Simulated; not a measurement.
# Timings for MgGeH3F: PBE, CCSD(T) and more

MgGeH3F has 6 atoms, and is taken here as neutral and with spin multiplicity 1. A run at the CCSD(T)/def2-TZVPP level (153 basis functions) needed 52 s, on 2 threads of an Arm Neoverse V1. Every run below took under a minute.

Neighbour distances: Mg–Ge 2.63 Å, Mg–F 1.76 Å, Ge–H 1.59 to 1.86 Å. Single points, computed with an electronic-structure code. Settings: def2-TZVPP (153 functions). Each one ran with 2 threads of an Arm Neoverse V1.
- PBE-D4: 1.8 s; energy −2378.25482 hartree
- r²SCAN-D4: 3.6 s; energy −2378.70859 hartree
- B3LYP-D4: 2.4 s; energy −2378.86757 hartree
- PBE0-D4: 2.4 s; energy −2378.32204 hartree, HOMO–LUMO gap 5.38 eV
- ωB97M-V: 9.0 s; energy −2378.62237 hartree
- CCSD(T) (11 frozen orbitals): 52 s; energy −2376.97099 hartree, correlation energy −0.77187 hartree

With matching settings and hardware, r²SCAN-D4 took about 2.1 times as long as PBE-D4, ωB97M-V about 5.1 times and CCSD(T) about 30 times.

The CCSD(T) run was launched with `dft run in.yaml --threads 2 --pin off --events-out ev --progress --plain --max-ram 4352MiB`.

Each time is the wall time of a single run on a shared host, where other jobs can slow it. The program was a development build of December 2026, and later builds may differ in speed. Unless noted, its times include a search for a lower state from other starts. The results hold for the settings shown, and need not be converged.
